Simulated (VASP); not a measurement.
# How long does PBE0 take for Li15ZnO8?

The system is a supercell of composition Li15ZnO8. A run at the PBE0 level (24 atoms, 1×1×1 shifted k mesh) needed 3.2 min in VASP, with 1 MPI rank on an Intel Xeon.

Cell: 24 atoms, edges of 6.520 Å, angles of 60°, 8.16 Å³ per atom. Single points with forces, stress and populations, computed with VASP 6.6.1. Settings: a 4×4×4 k mesh; spin-polarised.

| Method | Basis | Gap (eV) | Pressure (GPa) | Largest force (eV/Å) | Net moment (μB) | Wall time | Hardware | Notes |
| --- | --- | --- | --- | --- | --- | --- | --- | --- |
| PBE | PAW (Li_sv, O, Zn), 650 eV | none | 6.9 | 0.021 | 0.53 | 11 min | 1 × NVIDIA H100 + 1 MPI rank, AMD EPYC 7R13 (Zen 3) | also fields on a grid |
| r²SCAN | PAW (Li_sv, O, Zn), 720 eV | 0.02 | 3.9 | 0.086 | 0.98 | 13 min | 1 × NVIDIA H100 + 4 MPI ranks, AMD EPYC 7R13 (Zen 3) | also field gradients |

No cost ratio is given, since the runs differ in hardware and settings. The time of r²SCAN includes a first step with PBE, which took 5.5 min. A busy host probably lengthened the runs of PBE and r²SCAN.

Another structure of this composition: 24 atoms, edges of 9.160, 4.580 and 4.580 Å, angles of 90°, 8.01 Å³ per atom. Single points with forces, stress and populations, run with VASP 6.6.1. Settings: plane waves to 650 eV with PAW (Li_sv, O, Zn); a 1×1×1 shifted k mesh; spin-polarised; symmetry off. Each run used 1 MPI rank on an Intel Xeon.

| Method | Pressure (GPa) | Largest force (eV/Å) | Net moment (μB) | Wall time | Notes |
| --- | --- | --- | --- | --- | --- |
| PBEsol | 9.5 | 2.356 | 0.99 | 76 s |  |
| PBE0 | 8.3 | 2.592 | 1.00 | 3.2 min | PRECFOCK = Fast |

At the same numerical settings on the same kind of machine, PBE0 took about 2.5 times as long as PBEsol. The forces show that the atoms are well away from equilibrium. The time of PBE0 includes a first step with PBE, which took 69 s.

Each step of the PBE0 run was launched with `mpirun -np 1 vasp_std > vasp.out`.

Each time is the wall time of a single run on a host shared with other jobs, which makes it rough. Other jobs may have used the GPU too. Gaps lie between the cell's highest filled and lowest empty level on the k mesh. The 1×1×1 mesh is coarse, and a denser one would cost more. The results hold for the settings shown, and need not be converged.
